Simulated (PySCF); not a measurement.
What revPBE and ωB97X cost for HoN3H9

HoN3H9 has 13 atoms, and is taken here with a charge of +3 and with spin multiplicity 1. A run at the ωB97X level (120 basis functions) finished in 18 s in PySCF, on 2 threads of an Arm Neoverse V1, building on an earlier run. Every run below took under a minute.

Neighbour distances: Ho–N 2.40 Å, N–H 1.04 Å. Single points with forces, computed with PySCF 2.14.0. Settings: Ho lcecp-1-SVP with ECP56, N def2-SVP, H def2-SVP (120 functions); density fitting; 10 f electrons in the core, outside the multiplicity; started from an earlier run. Each one ran with 2 threads of an Arm Neoverse V1.

Method  Energy (hartree)  HOMO–LUMO gap (eV)  Wall time
revPBE  −206.16960        5.80                18 s
TPSS    −206.20872        6.11                21 s
HF      −204.76204        15.26               3.7 s
ωB97X   −206.14817        13.07               18 s

No ratio to revPBE is drawn for TPSS or ωB97X, because of a start from an earlier run.

The ωB97X run was launched with:
    OMP_NUM_THREADS=2 python run.py

Times are wall-clock times, each measured once on a host shared with other jobs, which makes it rough. Results belong to these settings; their convergence is not shown here.
